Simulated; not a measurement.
# How long does PBE0 take for C4H10F3NTi?

C4H10F3NTi has 19 atoms, and is taken here as neutral and with spin multiplicity 3, which need not be its ground state. A run at the PBE0-D4/def2-TZVP level (353 basis functions) needed 50 s, on 4 threads of an Arm Neoverse V2. Every run below took under a minute.

Neighbour distances include: Ti–F 1.75 to 1.76 Å, Ti–N 1.85 Å, Ti–C 2.77 Å, C–N 1.46 Å. Single points, computed with an electronic-structure code. Settings: def2-TZVP (353 functions); unrestricted; no search from other starts. Each run used 4 threads of an Arm Neoverse V2.
- PBE-D4 (started from an earlier run): 16 s; energy −1361.77774 hartree
- r²SCAN-D4 (started from an earlier run): 43 s; energy −1362.28162 hartree
- PBE0-D4: 50 s; energy −1361.81711 hartree

No ratio to PBE-D4 is drawn for r²SCAN-D4 or PBE0-D4, because of different settings or a start from an earlier run.

The PBE0-D4 run was launched with `dft run in.yaml --threads 4 --pin off --events-out ev --progress --plain --max-ram 4787MiB`.

Each time is the wall time of a single run on a host shared with other jobs, which makes it rough. The program was a development build of December 2026, and later builds may differ in speed. The results hold for the settings shown, and need not be converged.
